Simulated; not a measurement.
# What PBE and CCSD(T) cost for LiSiNH4

LiSiNH4 has 7 atoms, and is taken here as neutral and with spin multiplicity 1. A run at the CCSD(T)/def2-TZVPP level (148 basis functions) finished in 13 s, on 2 threads of an Arm Neoverse V2. Every run below took under a minute.

Neighbour distances include: Si–N 1.75 Å, Li–Si 2.42 Å, Li–N 2.09 Å, N–H 1.01 to 1.04 Å. Single points, run with an electronic-structure code. Settings: def2-TZVPP (148 functions). Each one ran with 2 threads of an Arm Neoverse V2.

| Method | Energy (hartree) | Correlation energy (hartree) | HOMO–LUMO gap (eV) | Wall time | Notes |
| --- | --- | --- | --- | --- | --- |
| PBE-D4 | −353.89146 | – | – | 1.4 s |  |
| r²SCAN-D4 | −354.05874 | – | – | 3.0 s |  |
| B3LYP-D4 | −354.16884 | – | – | 1.6 s |  |
| PBE0-D4 | −353.91887 | – | 2.24 | 1.6 s |  |
| ωB97M-V | −354.06390 | – | – | 6.0 s |  |
| CCSD(T) | −353.54951 | −0.45716 | – | 13 s | 6 frozen orbitals |

With matching settings and hardware, r²SCAN-D4 took about 2.1 times as long as PBE-D4, ωB97M-V about 4.3 times and CCSD(T) about 9.3 times.

The CCSD(T) run was launched with `dft run in.yaml --threads 2 --pin off --events-out ev --progress --plain --max-ram 4352MiB`.

Each time is the wall time of a single run on a host shared with other jobs, which makes it rough. The times of the program are those of a development build of December 2026. Unless noted, its times include a search for a lower state from other starts. Results belong to these settings; their convergence is not shown here.
